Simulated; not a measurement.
# YbSn: results and run times by method

The system is a crystal of composition YbSn. A relaxation of cell and atoms at the r²SCAN level (2 atoms, 10×10×8 k mesh) finished in 13 s, on 8 threads of an Arm Neoverse V2. Every run below took under a minute.

Starting cell: 2 atoms, space group P4/mmm, edges of 3.468, 3.468 and 4.545 Å, angles of 90°, 27.33 Å³ per atom. Relaxations of cell and atoms, computed with an electronic-structure code. Settings: a 10×10×8 k mesh; no spin polarisation.

| Method | Basis | Relaxed volume (Å³/atom) | Gap (eV) | Wall time | Hardware |
| --- | --- | --- | --- | --- | --- |
| PBE | PAW, 420 eV | 26.97 | none | 6.3 s | 8 threads, Arm Neoverse V1 |
| PBEsol | PAW, 420 eV | 25.31 | none | 6.7 s | 8 threads, Arm Neoverse V1 |
| r²SCAN | PAW, 500 eV | 26.28 | none | 13 s | 8 threads, Arm Neoverse V2 |

No ratio to PBE is drawn for r²SCAN, since the runs differ in hardware and settings.

The r²SCAN run was launched with `dft run input.yaml --threads 8 --pin off --max-ram 14336MiB --backend cpu --events-out ev --progress --plain --runs-dir out`.

Each time is the wall time of a single run on a host shared with other jobs, which makes it rough. The program was a development build of December 2026, and later builds may differ in speed. The results hold for the settings shown, and need not be converged.
